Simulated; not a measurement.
# The cost of calculations on CuPb3N3

The system is a crystal of composition CuPb3N3. A run at the r²SCAN level (7 atoms, 12×12×4 k mesh) finished in 39 s, on 1 thread of an Intel Xeon 6975P-C (Granite Rapids). Every run below took under a minute.

Cell: 7 atoms, space group P-6m2, edges of 3.877, 3.877 and 11.547 Å, angles of 90°, 90° and 120°, 21.47 Å³ per atom. Single points with forces and stress, computed with an electronic-structure code. Settings: no spin polarisation. Each one ran with 1 thread of an Intel Xeon 6975P-C (Granite Rapids).

| Method | Basis | k mesh | Gap (eV) | Pressure (GPa) | Largest force (eV/Å) | Wall time |
| --- | --- | --- | --- | --- | --- | --- |
| PBE | PAW, 420 eV | 6×6×2 | none | 0.1 | 0.015 | 5.0 s |
| r²SCAN | PAW, 500 eV | 12×12×4 | none | −2.5 | 0.132 | 39 s |

No ratio is drawn from the two times, since the runs differ in settings.

The r²SCAN run was launched with `dft run input.yaml --threads 1 --pin off --max-ram 2560MiB --backend cpu --events-out ev --progress --plain --runs-dir out`.

Each time is the wall time of a single run on a shared host, where other jobs can slow it. The program was a development build of December 2026, and later builds may differ in speed. Results belong to these settings; their convergence is not shown here.
